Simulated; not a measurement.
The cost of calculations on C3H10OSi

C3H10OSi has 15 atoms, and is taken here with a charge of +1 and with spin multiplicity 2. A run at the r²SCAN0-D3(BJ)-ATM/STO-3G level (39 basis functions) needed 2.7 s, on 4 threads of an Arm Neoverse V2. Every run below took under a minute.

Neighbour distances include: Si–C 1.88 Å, C–O 1.40 to 1.41 Å, C–C 1.51 Å, Si–H 1.49 Å. Single points, computed with an electronic-structure code. Settings: unrestricted. Each one ran with 4 threads of an Arm Neoverse V2.

Method              Basis                         Energy (hartree)  Wall time  Notes
PBEsol              ANO-RCC-VTZP (294 functions)  −483.75345        50 s
r²SCAN0-D3(BJ)-ATM  STO-3G (39 functions)         −478.84602        2.7 s      also forces

No cost ratio is given, since the runs differ in settings.

The r²SCAN0-D3(BJ)-ATM/STO-3G run was launched with:
    dft run in.yaml --threads 4 --pin off --events-out ev --progress --plain --max-ram 10444MiB

Each time is the wall time of a single run on a shared host, where other jobs can slow it. The times of the program are those of a development build of December 2026. Unless noted, its times include a search for a lower state from other starts. The results hold for the settings shown, and need not be converged.
